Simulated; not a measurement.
Timings for C4H6BBr: r²SCAN, CCSD(T) and more

C4H6BBr (SMILES BC#CC(C)Br) has 12 atoms, and is taken here as neutral and with spin multiplicity 1. A run at the CCSD(T)/def2-SVP level (132 basis functions) took 23 s, on 4 threads of an Arm Neoverse V1. Every run below took under a minute.

Neighbour distances include: C–Br 1.98 Å, C–C 1.22 to 1.52 Å, B–C 1.50 Å, C–H 1.10 Å. Single points, run with an electronic-structure code. Each one ran with 4 threads of an Arm Neoverse V1.

Method   Basis                       Energy (hartree)  Correlation energy (hartree)  Wall time  Notes
MP2      def2-TZVPP (287 functions)  −2753.08122       −1.01648                      7.2 s      14 frozen orbitals
CCSD(T)  def2-SVP (132 functions)    −2752.46975       −0.91947                      23 s       14 frozen orbitals

No ratio is drawn from the two times, since the runs differ in settings.

Another geometry was used too. Neighbour distances include: C–Br 2.01 Å, C–C 1.21 to 1.52 Å, B–C 1.49 Å, C–H 1.09 Å. Single point, run with an electronic-structure code. Settings: def2-SVP (132 functions); no search from other starts. r²SCAN-D4 took 1.8 s on 4 threads of an Arm Neoverse V1. Result: energy −2754.39532 hartree.

The CCSD(T)/def2-SVP run was launched with:
    dft run input.yaml --threads 4 --pin off --max-ram 7830MiB --events-out events.jsonl --progress --plain --runs-dir runs

Each time is the wall time of a single run on a shared host, where other jobs can slow it. The program was a development build of December 2026, and later builds may differ in speed. Unless noted, its times include a search for a lower state from other starts. Results belong to these settings; their convergence is not shown here.
